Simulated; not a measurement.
AuGe64: results and run times by method

The system is a supercell of composition AuGe64. A run at the HSE06 level (65 atoms, 1×1×1 shifted k mesh) took 91 s, on one NVIDIA GB200 GPU and 8 threads of an Arm Neoverse V2. Every run below took under five minutes.

Cell: 65 atoms, edges of 11.351 Å, angles of 90°, 22.50 Å³ per atom. Single point with forces, populations and analysis of states, computed with an electronic-structure code. Settings: plane waves to 420 eV with PAW; a 1×1×1 shifted k mesh; spin-polarised; symmetry off. HSE06 took 91 s on one NVIDIA GB200 GPU and 8 threads of an Arm Neoverse V2. Result: largest force 0.114 eV/Å.

At one k point in this cell, the results of HSE06 may be off.

Starting cell: 65 atoms, edges of 11.351 Å, angles of 90°, 22.50 Å³ per atom. Its atoms' positions may differ from those above. Relaxation of the atoms, run with an electronic-structure code. Further output: populations. Settings: plane waves to 420 eV with PAW; a 1×1×1 shifted k mesh; spin-polarised; symmetry off. PBEsol took 8.2 s on one NVIDIA GB200 GPU and 8 threads of an Arm Neoverse V2. Result: gap 0.05 eV, net moment 0.81 μB.

The HSE06 run was launched with:
    dft run in.yaml --threads 8 --pin off --max-ram 118750MiB --runs-dir r --events-out ev --progress --plain --backend cuda --devices 0, --max-vram 170GiB

Each time is the wall time of a single run on a shared host, where other jobs can slow it. Other jobs may have used the GPU too. The times of the program are those of a development build of December 2026. With spin, its times can include a search for a lower state. Gaps lie between the cell's highest filled and lowest empty level on the k mesh. The results hold for the settings shown, and need not be converged.
